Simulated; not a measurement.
# How long does HSE06 take for B31P33?

The system is a supercell of composition B31P33. A run at the HSE06 level (64 atoms, 1×1×1 shifted k mesh) finished in 18 s, on one NVIDIA H100 GPU and 2 threads of an AMD EPYC 7R13 (Zen 3).

Cell: 64 atoms, edges of 9.040 Å, angles of 90°, 11.54 Å³ per atom. Single point with forces, populations and analysis of states, run with an electronic-structure code. Settings: plane waves to 420 eV with PAW; a 1×1×1 shifted k mesh; no spin polarisation; symmetry off. HSE06 took 18 s on one NVIDIA H100 GPU and 2 threads of an AMD EPYC 7R13 (Zen 3). Result: largest force 0.198 eV/Å.

At one k point in this cell, the results of HSE06 may be off.

Starting cell: 64 atoms, edges of 9.040 Å, angles of 90°, 11.54 Å³ per atom. Its atoms' positions may differ from those above. Relaxation of the atoms, run with an electronic-structure code. Further output: populations. Settings: plane waves to 420 eV with PAW; a 1×1×1 shifted k mesh; no spin polarisation; symmetry off. PBEsol took 23 s on 7 threads of an Arm Neoverse V2. Result: gap 0.46 eV.

The HSE06 run was launched with `dft run in.yaml --threads 2 --pin off --max-ram 19000MiB --runs-dir r --events-out ev --progress --plain --backend cuda --devices 0, --max-vram 18GiB`.

Times are wall-clock times, each measured once on a host shared with other jobs, which makes it rough. Other jobs may have used the GPU too. The program was a development build of December 2026, and later builds may differ in speed. Gaps lie between the cell's highest filled and lowest empty level on the k mesh. Results belong to these settings; their convergence is not shown here.
